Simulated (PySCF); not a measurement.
# The cost of calculations on C3H9NOSi

C3H9NOSi (SMILES C=N[SiH2]COC) has 15 atoms, and is taken here as neutral and with spin multiplicity 1. An NMR calculation at the PBE0/pcSseg-1 level (154 basis functions) finished in 27 s in PySCF, on 1 thread of an Arm Neoverse N1. Every run below took under five minutes.

Neighbour distances include: Si–N 1.76 Å, Si–C 1.91 Å, C–O 1.39 to 1.40 Å, C–N 1.26 Å. NMR calculations, computed with PySCF 2.14.0 (with in-house routines). Settings: density fitting. Hardware for each run: 1 thread of an Arm Neoverse N1.
- PBE (pcSseg-2, 349 functions): 2.1 min; mean C shielding 75.3 ppm, mean H shielding 25.98 ppm, HOMO–LUMO gap 3.55 eV
- PBE0 (pcSseg-1, 154 functions; continuum solvent, tetrahydrofuran): 27 s; mean C shielding 83.1 ppm, mean H shielding 26.27 ppm, HOMO–LUMO gap 6.22 eV

No cost ratio is given, since the runs differ in settings.

Each time is the wall time of a single run on a shared host, where other jobs can slow it. Results belong to these settings; their convergence is not shown here.
